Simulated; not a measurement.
# The cost of calculations on C6H15FSn

C6H15FSn has 23 atoms, and is taken here as neutral and with spin multiplicity 1. A run at the RPA@PBE/def2-TZVP level (357 basis functions) finished in 20 s, on 4 threads of an Arm Neoverse V2, building on an earlier run. Every run below took under a minute.

Neighbour distances: Sn–F 1.96 Å, Sn–C 2.16 Å, C–C 1.52 Å, C–H 1.10 Å. Single points, computed with an electronic-structure code. Settings: def2-TZVPP; core potential. Hardware for each run: one NVIDIA H100 GPU and 4 threads of an AMD EPYC 7R13 (Zen 3).

| Method | Energy (hartree) | Dipole (D) | Wall time | Notes |
| --- | --- | --- | --- | --- |
| PBE-D4 | −551.55842 | 3.19 | 1.8 s | also forces |
| r²SCAN-D4 | −551.87652 | 3.27 | 2.1 s | also forces |
| B3LYP-D4 | −552.10251 | 3.30 | 2.0 s | also forces |
| PBE0-D4 | −551.61153 | 3.32 | 2.0 s | also forces |
| ωB97M-V | −551.76305 | 3.27 | 3.2 s | also forces |
| PBE-QIDH | −551.36068 | – | 2.7 s |  |
| MP2 | −550.54271 | – | 1.9 s |  |
| CCSD(T) | −550.66959 | – | 58 s |  |

No ratio to PBE-D4 is drawn for the higher levels, because of different settings or a GPU on a shared host.

Another geometry was used too. Neighbour distances: Sn–F 1.97 Å, Sn–C 2.15 Å, C–C 1.52 Å, C–H 1.10 Å. Single points, run with an electronic-structure code. Settings: def2-TZVP (357 functions); no search from other starts; core potential; started from an earlier run. Each run used 4 threads of an Arm Neoverse V2.

| Method | Energy (hartree) | Correlation energy (hartree) | HOMO–LUMO gap (eV) | Wall time | Notes |
| --- | --- | --- | --- | --- | --- |
| PBE-D4 | −551.55453 | – | 5.58 | 4.5 s |  |
| RPA@PBE | −551.36608 | −2.57117 | – | 20 s | 11 frozen orbitals |

No cost ratio is given, because of a start from an earlier run.

The RPA@PBE/def2-TZVP run was launched with `dft run in.yaml --threads 4 --pin off --events-out ev --progress --plain --max-ram 8704MiB`.

Times are wall-clock times, each measured once on a shared host, where other jobs can slow it. Other jobs may have used the GPU too. The program was a development build of December 2026, and later builds may differ in speed. Unless noted, its times include a search for a lower state from other starts. Results belong to these settings; their convergence is not shown here.
